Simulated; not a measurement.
# Sn2Te3 at 9 levels of theory: results, times and hardware

Sn2Te3 has 5 atoms, and is taken here as neutral and with spin multiplicity 1. A run at the CCSD(T)/def2-SVP level (130 basis functions) needed 19 s, on 4 threads of an Arm Neoverse V2, building on an earlier run. Every run below took under a minute.

Neighbour distances: Te–Te 2.77 Å, Sn–Te 2.81 to 3.00 Å. Single points, run with an electronic-structure code. Settings: no search from other starts. Hardware for each run: 4 threads of an Arm Neoverse V2.

| Method | Basis | Energy (hartree) | Correlation energy (hartree) | HOMO–LUMO gap (eV) | Dipole (D) | Wall time | Notes |
| --- | --- | --- | --- | --- | --- | --- | --- |
| LDA | def2-TZVP (250 functions) | −1231.12018 | – | 1.57 | – | 2.4 s | core potential; started from an earlier run |
| PBE-D4 | def2-TZVP (250 functions) | −1232.91796 | – | 1.64 | 1.46 | 5.0 s | core potential; started from an earlier run; also forces |
| r²SCAN-D4 | def2-TZVP (250 functions) | −1233.39145 | – | 1.91 | – | 9.0 s | core potential; started from an earlier run |
| HF | STO-3G (135 functions) | −31568.21870 | – | 8.07 | – | 4.7 s |  |
| LC-ωPBE | def2-TZVP (250 functions) | −1233.02292 | – | 7.39 | – | 7.0 s | core potential; started from an earlier run |
| PBE0-D4 | def2-TZVP (250 functions) | −1232.97407 | – | 3.23 | – | 10 s | core potential; started from an earlier run |
| r²SCAN0-D4 | def2-TZVP (250 functions) | −1233.24802 | – | 3.39 | – | 14 s | core potential; started from an earlier run |
| MP2 | def2-TZVP (250 functions) | −1229.92892 | −2.01612 | – | – | 11 s | 20 frozen orbitals; core potential; started from an earlier run |
| CCSD(T) | def2-SVP (130 functions) | −1228.46349 | −0.59527 | – | – | 19 s | 20 frozen orbitals; core potential; started from an earlier run |

No ratio to PBE-D4/def2-TZVP is drawn for the higher levels, since the runs differ in settings.

The CCSD(T)/def2-SVP run was launched with `dft run in.yaml --threads 4 --pin off --events-out ev --progress --plain --max-ram 4787MiB`.

Each time is the wall time of a single run on a shared host, where other jobs can slow it. The times of the program are those of a development build of December 2026. Results belong to these settings; their convergence is not shown here.
